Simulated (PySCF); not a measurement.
# Timings for C7H5FO2: OPBE and PBE0

C7H5FO2 (SMILES O=C1C=CC(CF)=CC1=O) has 15 atoms, and is taken here as neutral and with spin multiplicity 1. An NMR calculation at the PBE0/pcSseg-1 level (195 basis functions) took 39 s in PySCF, on 1 thread of an Arm Neoverse V1. Every run below took under a minute.

Neighbour distances: C–F 1.37 Å, C–O 1.21 Å, C–C 1.34 to 1.54 Å, C–H 1.08 to 1.10 Å. NMR calculations with field gradients and a triplet excitation, run with PySCF 2.14.0 (with in-house routines). Settings: density fitting. Each run used 1 thread of an Arm Neoverse V1.

| Method | Basis | Mean C shielding (ppm) | Mean H shielding (ppm) | HOMO–LUMO gap (eV) | Wall time | Notes |
| --- | --- | --- | --- | --- | --- | --- |
| OPBE | cc-pVDZ (165 functions) | 63.7 | 25.94 | 1.08 | 43 s |  |
| PBE0 | pcSseg-1 (195 functions) | 42.2 | 25.67 | 3.63 | 39 s | also fields on a grid |

No ratio is drawn from the two times, since the runs differ in settings.

Each time is the wall time of a single run on a host shared with other jobs, which makes it rough. The results hold for the settings shown, and need not be converged.
